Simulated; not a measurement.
# C2H4Si at 4 levels of theory: results, times and hardware

C2H4Si has 7 atoms, and is taken here with a charge of +1 and with spin multiplicity 2. A run at the CCSD(T)/def2-SVP level (66 basis functions) finished in 27 s, on 1 thread of an AMD EPYC (Zen 3). Every run below took under a minute.

Neighbour distances: Si–C 1.83 Å, C–C 1.47 Å, C–H 1.10 to 1.11 Å. Single points, run with an electronic-structure code. Settings: unrestricted. Each one ran with 1 thread of an AMD EPYC (Zen 3).
- PBE0 (def2-TZVPD, 153 functions; also forces): 22 s; energy −367.53837 hartree
- MP2 (def2-TZVPP, 160 functions; 7 frozen orbitals): 58 s; energy −367.07519 hartree, correlation energy −0.38399 hartree
- CCSD(T) (def2-SVP, 66 functions; 7 frozen orbitals): 27 s; energy −366.87623 hartree, correlation energy −0.37222 hartree

No ratio to PBE0/def2-TZVPD is drawn for MP2/def2-TZVPP or CCSD(T)/def2-SVP, since the runs differ in settings. A busy host probably lengthened the run of CCSD(T)/def2-SVP.

Another geometry was used too. Neighbour distances: Si–C 1.84 Å, C–C 1.46 Å, C–H 1.09 to 1.10 Å. Single point, run with an electronic-structure code. Settings: def2-SVP (66 functions); unrestricted; no search from other starts. r²SCAN-D4 took 6.3 s on 1 thread of an AMD EPYC (Zen 3). Result: energy −367.49306 hartree.

The CCSD(T)/def2-SVP run was launched with `dft run input.yaml --threads 1 --pin off --max-ram 2610MiB --events-out events.jsonl --progress --plain --runs-dir runs`.

Times are wall-clock times, each measured once on a host shared with other jobs, which makes it rough. The program was a development build of December 2026, and later builds may differ in speed. Unless noted, its times include a search for a lower state from other starts. The results hold for the settings shown, and need not be converged.
